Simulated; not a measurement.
# MoGa2O4 at 2 levels of theory: results, times and hardware

The system is a crystal of composition MoGa2O4. A run at the r²SCAN level (14 atoms, 6×6×6 k mesh) needed 66 s, on 1 thread of an Intel Xeon Platinum 8259CL (Cascade Lake). Every run below took under five minutes.

Cell: 14 atoms, space group Fd-3m, edges of 6.934 Å, angles of 60°, 16.84 Å³ per atom. Single points with forces and stress, run with an electronic-structure code. Settings: no spin polarisation. Hardware for each run: 1 thread of an Intel Xeon Platinum 8259CL (Cascade Lake).

| Method | Basis | k mesh | Gap (eV) | Pressure (GPa) | Largest force (eV/Å) | Wall time |
| --- | --- | --- | --- | --- | --- | --- |
| PBE | PAW, 420 eV | 4×4×4 | 1.81 | 0.0 | 0.000 | 14 s |
| r²SCAN | PAW, 500 eV | 6×6×6 | 2.03 | −2.8 | 0.396 | 66 s |

No cost ratio is given, since the runs differ in settings.

The r²SCAN run was launched with `dft run input.yaml --threads 1 --pin off --max-ram 2560MiB --backend cpu --events-out ev --progress --plain --runs-dir out`.

Each time is the wall time of a single run on a shared host, where other jobs can slow it. The times of the program are those of a development build of December 2026. Gaps are read on the k mesh, which can miss the band edges. Results belong to these settings; their convergence is not shown here.
